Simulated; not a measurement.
# Timings for C2H5O: PBE, CCSD(T) and more

C2H5O has 8 atoms, and is taken here with a charge of +1 and with spin multiplicity 1. A run at the CCSD(T)/def2-TZVPP level (163 basis functions) needed 24 s, on 2 threads of an Arm Neoverse V2. Every run below took under a minute.

Neighbour distances: C–O 1.35 to 1.51 Å, O–H 0.99 Å, C–H 1.09 to 1.11 Å. Single points, computed with an electronic-structure code. Settings: def2-TZVPP (163 functions). Hardware for each run: 2 threads of an Arm Neoverse V2.

| Method | Energy (hartree) | Correlation energy (hartree) | HOMO–LUMO gap (eV) | Wall time | Notes |
| --- | --- | --- | --- | --- | --- |
| PBE-D4 | −153.85460 | – | – | 1.4 s |  |
| r²SCAN-D4 | −153.95285 | – | – | 2.8 s |  |
| B3LYP-D4 | −154.05665 | – | – | 1.9 s |  |
| PBE0-D4 | −153.86473 | – | 5.12 | 1.7 s |  |
| ωB97M-V | −153.97977 | – | – | 4.8 s |  |
| CCSD(T) | −153.74663 | −0.59280 | – | 24 s | 3 frozen orbitals |

At the same numerical settings on the same kind of machine, r²SCAN-D4 took about 2.1 times as long as PBE-D4, ωB97M-V about 3.6 times and CCSD(T) about 17 times.

The CCSD(T) run was launched with `dft run in.yaml --threads 2 --pin off --events-out ev --progress --plain --max-ram 4352MiB`.

Each time is the wall time of a single run on a host shared with other jobs, which makes it rough. The program was a development build of December 2026, and later builds may differ in speed. Unless noted, its times include a search for a lower state from other starts. The results hold for the settings shown, and need not be converged.
